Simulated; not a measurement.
# Timings for CH2B2BrLi: r²SCAN, CCSD(T) and more

CH2B2BrLi has 7 atoms, and is taken here as neutral and with spin multiplicity 1. A run at the CCSD(T)/def2-SVP level (93 basis functions) finished in 6.3 s, on 1 thread of an Intel Xeon 6975P-C (Granite Rapids). Every run below took under ten seconds.

Neighbour distances include: B–Br 2.01 Å, Li–Br 2.40 Å, B–C 1.46 to 1.50 Å, B–B 1.58 Å. Single points, computed with an electronic-structure code. Hardware for each run: 1 thread of an Intel Xeon 6975P-C (Granite Rapids).
- MP2 (def2-TZVPP, 188 functions; 12 frozen orbitals): 4.5 s; energy −2668.98126 hartree, correlation energy −0.67853 hartree
- CCSD(T) (def2-SVP, 93 functions; 12 frozen orbitals): 6.3 s; energy −2668.47054 hartree, correlation energy −0.58301 hartree

No ratio is drawn from the two times, since the runs differ in settings.

Another geometry was used too. Neighbour distances include: B–Br 2.05 Å, Li–Br 2.41 Å, B–C 1.47 to 1.50 Å, B–B 1.54 Å. Single point, computed with an electronic-structure code. Settings: def2-SVP (93 functions); no search from other starts. r²SCAN-D4 took 1.5 s on 1 thread of an Intel Xeon 6975P-C (Granite Rapids). Result: energy −2670.24730 hartree.

The CCSD(T)/def2-SVP run was launched with `dft run input.yaml --threads 1 --pin off --max-ram 2610MiB --events-out events.jsonl --progress --plain --runs-dir runs`.

Times are wall-clock times, each measured once on a host shared with other jobs, which makes it rough. The times of the program are those of a development build of December 2026. Unless noted, its times include a search for a lower state from other starts. The results hold for the settings shown, and need not be converged.
